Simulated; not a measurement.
What PBE and HSE06 cost for YZr31O63

The system is a supercell of composition YZr31O63 with a charge of −1 per cell. A run at the HSE06 level (95 atoms, 1×1×1 k mesh) needed 3.7 min, on 8 threads of an Arm Neoverse V1, building on an earlier run. Every run below took under five minutes.

Cell: 95 atoms, edges of 10.241, 10.241 and 10.568 Å, angles of 90°, 11.67 Å³ per atom. Single points with forces, computed with an electronic-structure code. Settings: no spin polarisation. Each run used 8 threads of an Arm Neoverse V1.

Method  Basis                         k mesh         Gap (eV)  Largest force (eV/Å)  Wall time  Notes
PBE     PAW (an earlier set), 420 eV  2×2×2 shifted  1.18      0.061                 2.1 min    started from an earlier run; also populations and analysis of states
r²SCAN  PAW (an earlier set), 500 eV  1×1×1          1.45      0.108                 24 s
HSE06   PAW (an earlier set), 420 eV  1×1×1          2.06      0.203                 3.7 min    started from an earlier run; also populations and analysis of states

No ratio to PBE is drawn for r²SCAN or HSE06, since the runs differ in settings.

The HSE06 run was launched with:
    dft run input.yaml --threads 8 --pin off --max-ram 19783MiB --backend cpu --events-out ev --progress --plain --runs-dir out

Each time is the wall time of a single run on a shared host, where other jobs can slow it. The times of the program are those of a development build of December 2026. Gaps lie between the cell's highest filled and lowest empty level on the k mesh. Results belong to these settings; their convergence is not shown here.
